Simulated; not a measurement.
# Timings for C4H6AlFO2: BLYP, CCSD(T) and more

C4H6AlFO2 (SMILES [CH3][Al-]1([F])[O]C=CC=[O+]1) has 14 atoms, and is taken here as neutral and with spin multiplicity 1. A run at the CCSD(T)/def2-SVP level (146 basis functions) needed 35 s, on 4 threads of an Arm Neoverse V2.

Neighbour distances include: Al–F 1.66 Å, Al–O 1.84 Å, Al–C 1.94 Å, C–O 1.27 Å. Single points, run with an electronic-structure code. Each one ran with 4 threads of an Arm Neoverse V2.

| Method | Basis | Energy (hartree) | Correlation energy (hartree) | HOMO–LUMO gap (eV) | Dipole (D) | Wall time | Notes |
| --- | --- | --- | --- | --- | --- | --- | --- |
| BLYP-D4 | def2-TZVPP (343 functions) | −649.04835 | – | 3.21 | – | 3.9 s |  |
| revPBE-D4 | def2-TZVPP (343 functions) | −648.96193 | – | 3.25 | – | 3.9 s |  |
| B97M-V | def2-TZVPP (343 functions) | −648.98379 | – | 3.71 | – | 17 s |  |
| r²SCAN-D4 | def2-TZVPP (343 functions) | −648.88927 | – | 3.58 | 4.70 | 9.0 s | also forces |
| BHLYP-D4 | def2-TZVPP (343 functions) | −648.92683 | – | 7.40 | – | 6.5 s |  |
| HSE06-D4 | def2-TZVPP (343 functions) | −648.53568 | – | 4.53 | – | 7.0 s |  |
| PBE0-D4 | def2-TZVPP (343 functions) | −648.56200 | – | 5.31 | – | 6.5 s |  |
| PBE-QIDH | def2-TZVPP (343 functions) | −648.40722 | – | – | – | 13 s | 12 frozen orbitals |
| MP2 | def2-TZVPP (343 functions) | −647.83645 | −1.42560 | – | – | 8.5 s | 12 frozen orbitals |
| RPA@PBE | def2-TZVPP (343 functions) | −648.55918 | −2.24395 | – | – | 13 s | 12 frozen orbitals |
| CCSD(T) | def2-SVP (146 functions) | −647.05439 | −1.21237 | – | – | 35 s | 12 frozen orbitals |

On like hardware and at like settings, PBE-QIDH/def2-TZVPP took about 3.3 times as long as BLYP-D4/def2-TZVPP, MP2/def2-TZVPP about 2.2 times and RPA@PBE/def2-TZVPP about 3.2 times. No ratio to BLYP-D4/def2-TZVPP is drawn for r²SCAN-D4/def2-TZVPP or CCSD(T)/def2-SVP, since the runs differ in settings.

The CCSD(T)/def2-SVP run was launched with `dft run in.yaml --threads 4 --pin off --events-out ev --progress --plain --max-ram 11315MiB`.

Times are wall-clock times, each measured once on a host shared with other jobs, which makes it rough. The program was a development build of December 2026, and later builds may differ in speed. Unless noted, its times include a search for a lower state from other starts. Results belong to these settings; their convergence is not shown here.
